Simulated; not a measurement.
# HgH2 at 3 levels of theory: results, times and hardware

The system is a crystal of composition HgH2. A run at the HSE06 level (3 atoms, 4×4×4 k mesh) finished in 6.2 s, on 4 threads of an Arm Neoverse N1.

Cell: 3 atoms, space group Fm-3m, edges of 3.607 Å, angles of 60°, 11.06 Å³ per atom. Single points with forces and stress, run with an electronic-structure code. Settings: no spin polarisation.

| Method | Basis | k mesh | Gap (eV) | Pressure (GPa) | Wall time | Hardware | Notes |
| --- | --- | --- | --- | --- | --- | --- | --- |
| PBE | PAW, 420 eV | 6×6×6 | none | 2.1 | 0.68 s | 4 threads, Arm Neoverse N1 |  |
| r²SCAN | PAW, 500 eV | 6×6×6 | none | 0.0 | 0.62 s | 4 threads, Intel Xeon 6975P-C (Granite Rapids) | also fields on a grid |
| HSE06 | PAW, 420 eV | 4×4×4 | none | −1.1 | 6.2 s | 4 threads, Arm Neoverse N1 |  |

No ratio to PBE is drawn for r²SCAN or HSE06, since the runs differ in hardware or settings.

The HSE06 run was launched with `dft run input.yaml --threads 4 --pin off --max-ram 3686MiB --backend cpu --events-out ev --progress --plain --runs-dir out`.

Each time is the wall time of a single run on a host shared with other jobs, which makes it rough. The program was a development build of December 2026, and later builds may differ in speed. The 4×4×4 mesh is coarse, and a denser one would cost more. The results hold for the settings shown, and need not be converged.
